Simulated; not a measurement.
# Timings for C5H3NO2: r²SCAN, CCSD(T) and more

C5H3NO2 (SMILES N#CC1=CCC(=O)O1) has 11 atoms, and is taken here as neutral and with spin multiplicity 1. A run at the CCSD(T)/def2-SVP level (127 basis functions) needed 26 s, on 2 threads of an Intel Xeon at 2.7 GHz. Every run below took under a minute.

Neighbour distances: C–O 1.19 to 1.40 Å, C–N 1.16 Å, C–C 1.35 to 1.52 Å, C–H 1.09 to 1.10 Å. Single points, run with an electronic-structure code. Hardware for each run: 2 threads of an Intel Xeon at 2.7 GHz.

| Method | Basis | Energy (hartree) | Correlation energy (hartree) | Wall time | Notes |
| --- | --- | --- | --- | --- | --- |
| MP2 | def2-TZVPP (290 functions) | −396.79847 | −1.41367 | 13 s | 8 frozen orbitals |
| CCSD(T) | def2-SVP (127 functions) | −396.14960 | −1.22666 | 26 s | 8 frozen orbitals |

No ratio is drawn from the two times, since the runs differ in settings.

Another geometry was used too. Neighbour distances: C–O 1.19 to 1.38 Å, C–N 1.14 Å, C–C 1.34 to 1.52 Å, C–H 1.07 to 1.09 Å. Single point, run with an electronic-structure code. Settings: def2-SVP (127 functions); no search from other starts. r²SCAN-D4 took 2.6 s on 2 threads of an Intel Xeon at 2.7 GHz. Result: energy −396.98870 hartree.

The CCSD(T)/def2-SVP run was launched with `dft run input.yaml --threads 2 --pin off --max-ram 4350MiB --events-out events.jsonl --progress --plain --runs-dir runs`.

Times are wall-clock times, each measured once on a shared host, where other jobs can slow it. The program was a development build of December 2026, and later builds may differ in speed. Unless noted, its times include a search for a lower state from other starts. The results hold for the settings shown, and need not be converged.
